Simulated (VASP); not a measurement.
# CsAgIBr at 2 levels of theory: results, times and hardware

The system is a crystal of composition CsAgIBr. A run at the HSE06 level (8 atoms, 2×2×1 k mesh) finished in 6.4 min in VASP, with 1 MPI rank on an Intel Xeon Platinum 8259CL (Cascade Lake). Every run below took under ten minutes.

Cell: 8 atoms, space group Cmcm, edges of 4.843, 8.214 and 7.656 Å, angles of 90°, 90° and 72.9°, 36.38 Å³ per atom. Single points with forces and stress, run with VASP 6.6.1. Settings: no spin polarisation.
- PBE (plane waves to 500 eV with PAW (Ag, Br, Cs_sv, I); 4×4×3 mesh): 2.1 min with 1 MPI rank on an AMD EPYC (Zen 5); gap 2.19 eV, pressure 2.9 GPa, largest force 0.398 eV/Å
- HSE06 (plane waves to 400 eV with PAW (Ag, Br, Cs_sv, I); 2×2×1 mesh; also fields on a grid): 6.4 min with 1 MPI rank on an Intel Xeon Platinum 8259CL (Cascade Lake); gap 3.43 eV, pressure 3.0 GPa, largest force 0.381 eV/Å

No cost ratio is given, since the runs differ in hardware and settings. The time of HSE06 includes a first step with PBE, which took 42 s.

Each step of the HSE06 run was launched with `mpirun -np 1 vasp_std > vasp.out`.

Each time is the wall time of a single run on a shared host, where other jobs can slow it. Gaps are read on the k mesh, which can miss the band edges. The 2×2×1 mesh is coarse, and a denser one would cost more. Results belong to these settings; their convergence is not shown here.
